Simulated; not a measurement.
# Timings for CaI2: PBE, HSE06 and more

The system is a crystal of composition CaI2. A run at the HSE06 level (6 atoms, 6×6×2 k mesh) took 88 s, on 4 threads of an Arm Neoverse V2.

Cell: 6 atoms, space group P6_3/mmc, edges of 4.315, 4.315 and 14.786 Å, angles of 90°, 90° and 120°, 39.73 Å³ per atom. Single points with forces and stress, run with an electronic-structure code. Settings: no spin polarisation.
- PBE (plane waves to 420 eV with PAW; 6×6×2 mesh): 2.7 s on 4 threads of an Arm Neoverse V2; gap 2.91 eV, pressure 0.9 GPa, largest force 0.022 eV/Å
- r²SCAN (plane waves to 500 eV with PAW; 12×12×2 mesh; also bands on a path): 29 s on 2 threads of an Arm Neoverse V2; gap 3.29 eV, pressure 0.6 GPa, largest force 0.019 eV/Å
- HSE06 (plane waves to 420 eV with PAW; 6×6×2 mesh): 88 s on 4 threads of an Arm Neoverse V2; gap 3.90 eV, pressure 0.7 GPa, largest force 0.076 eV/Å

At the same numerical settings on the same kind of machine, HSE06 took about 32 times as long as PBE. No ratio to PBE is drawn for r²SCAN, since the runs differ in hardware and settings. From PBE to HSE06 the gap goes from 2.91 to 3.90 eV.

The HSE06 run was launched with `dft run input.yaml --threads 4 --pin off --max-ram 4608MiB --backend cpu --events-out ev --progress --plain --runs-dir out`.

Each time is the wall time of a single run on a shared host, where other jobs can slow it. The times of the program are those of a development build of December 2026. Gaps are read on the k mesh, which can miss the band edges. The results hold for the settings shown, and need not be converged.
